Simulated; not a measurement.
# Hf31AsO64 at 3 levels of theory: results, times and hardware

The system is a supercell of composition Hf31AsO64 with a charge of +1 per cell. A run at the HSE06 level (96 atoms, 1×1×1 k mesh) took 24 s, on one NVIDIA H100 GPU and 4 threads of an AMD EPYC 7R13 (Zen 3), building on an earlier run. Every run below took under a minute.

Cell: 96 atoms, edges of 10.323, 10.425 and 10.705 Å, angles of 90°, 99.7° and 90°, 11.83 Å³ per atom. Single points with forces, computed with an electronic-structure code. Settings: no spin polarisation. Hardware for each run: one NVIDIA H100 GPU and 4 threads of an AMD EPYC 7R13 (Zen 3).
- PBE (plane waves to 420 eV with PAW (an earlier set); 2×2×2 shifted mesh; started from an earlier run; also populations and analysis of states): 15 s; gap 2.77 eV, largest force 0.029 eV/Å
- r²SCAN (plane waves to 500 eV with PAW (an earlier set); 1×1×1 mesh): 4.5 s; gap 3.14 eV, largest force 0.387 eV/Å
- HSE06 (plane waves to 420 eV with PAW (an earlier set); 1×1×1 mesh; started from an earlier run; also populations and analysis of states): 24 s; gap 4.24 eV, largest force 0.641 eV/Å

No ratio to PBE is drawn for r²SCAN or HSE06, since the runs differ in settings.

Each time is the wall time of a single run on a shared host, where other jobs can slow it. Other jobs may have used the GPU too. The program was a development build of December 2026, and later builds may differ in speed. Gaps lie between the cell's highest filled and lowest empty level on the k mesh. The results hold for the settings shown, and need not be converged.
